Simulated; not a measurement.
Timings for C2H6CaSn: HF and r²SCAN

C2H6CaSn has 10 atoms, and is taken here as neutral and with spin multiplicity 1. A run at the r²SCAN-D4/def2-SVP level (108 basis functions) needed 2.4 s, on 2 threads of an Arm Neoverse V1. Every run below took under ten seconds.

Neighbour distances include: Ca–Sn 2.95 Å, Ca–C 2.29 to 3.07 Å, C–C 1.33 Å, Sn–H 1.99 to 2.05 Å. Single points, run with an electronic-structure code. Each one ran with 2 threads of an Arm Neoverse V1.

Method     Basis                     Energy (hartree)  Wall time  Notes
r²SCAN-D4  def2-SVP (108 functions)  −971.50031        2.4 s      no search from other starts; core potential
HF         STO-3G (56 functions)     −6711.37008       0.52 s

No cost ratio is given, since the runs differ in settings.

The r²SCAN-D4/def2-SVP run was launched with:
    dft run input.yaml --threads 2 --pin off --max-ram 4350MiB --events-out events.jsonl --progress --plain --runs-dir runs

Each time is the wall time of a single run on a host shared with other jobs, which makes it rough. The times of the program are those of a development build of December 2026. Unless noted, its times include a search for a lower state from other starts. The results hold for the settings shown, and need not be converged.
